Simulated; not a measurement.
# How long does r²SCAN take for HgF2?

The system is a crystal of composition HgF2. A relaxation of cell and atoms at the r²SCAN+rVV10 level (3 atoms, 12×12×4 k mesh) took 47 s, on 2 threads of an AMD EPYC 7R13 (Zen 3). Every run below took under a minute.

Starting cell: 3 atoms, space group P-6m2, edges of 3.354, 3.354 and 6.076 Å, angles of 90°, 90° and 120°, 19.73 Å³ per atom. Relaxation of cell and atoms, computed with an electronic-structure code. Further output: fields on a grid. Settings: plane waves to 500 eV with PAW; a 12×12×4 k mesh; no spin polarisation. r²SCAN+rVV10 took 47 s on 2 threads of an AMD EPYC 7R13 (Zen 3). Result: relaxed volume 17.52 Å³/atom, gap 1.46 eV.

Starting cell: 3 atoms, space group P-6m2, edges of 4.654, 4.654 and 2.847 Å, angles of 90°, 90° and 120°, 17.80 Å³ per atom. Relaxation of cell and atoms, computed with an electronic-structure code. Settings: plane waves to 420 eV with PAW; a 4×4×5 k mesh; no spin polarisation. PBE took 11 s on 1 thread of an Intel Xeon Platinum 8488C (Sapphire Rapids). Result: relaxed volume 14.23 Å³/atom, gap 0.32 eV.

The r²SCAN+rVV10 run was launched with `dft run input.yaml --threads 2 --pin off --max-ram 29491MiB --backend cpu --events-out ev --progress --plain --runs-dir out`.

Each time is the wall time of a single run on a shared host, where other jobs can slow it. The times of the program are those of a development build of December 2026. Gaps are read on the k mesh, which can miss the band edges. Results belong to these settings; their convergence is not shown here.
